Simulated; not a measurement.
# How long does CCSD(T) take for LiSiSF?

LiSiSF has 4 atoms, and is taken here as neutral and with spin multiplicity 1. A run at the CCSD(T)/def2-TZVPP level (134 basis functions) finished in 34 s, on 1 thread of an Intel Xeon at 2.5 GHz (Skylake/Cascade Lake). Every run below took under a minute.

Neighbour distances include: Si–S 2.05 Å, Si–F 1.79 Å, Li–S 2.28 Å, Li–Si 2.66 Å. Single points, run with an electronic-structure code. Each run used 1 thread of an Intel Xeon at 2.5 GHz (Skylake/Cascade Lake).

| Method | Basis | Energy (hartree) | Correlation energy (hartree) | HOMO–LUMO gap (eV) | Dipole (D) | Wall time | Notes |
| --- | --- | --- | --- | --- | --- | --- | --- |
| PBE0 | def2-TZVPD (146 functions) | −794.87666 | – | 4.95 | 4.74 | 16 s | also forces |
| CCSD(T) | def2-TZVPP (134 functions) | −794.16626 | −0.61424 | – | – | 34 s | 11 frozen orbitals |

No ratio is drawn from the two times, since the runs differ in settings. A busy host probably lengthened the runs of PBE0/def2-TZVPD and CCSD(T)/def2-TZVPP.

The CCSD(T)/def2-TZVPP run was launched with `dft run input.yaml --threads 1 --pin off --max-ram 2610MiB --events-out events.jsonl --progress --plain --runs-dir runs`.

Each time is the wall time of a single run on a host shared with other jobs, which makes it rough. The times of the program are those of a development build of December 2026. Unless noted, its times include a search for a lower state from other starts. Results belong to these settings; their convergence is not shown here.
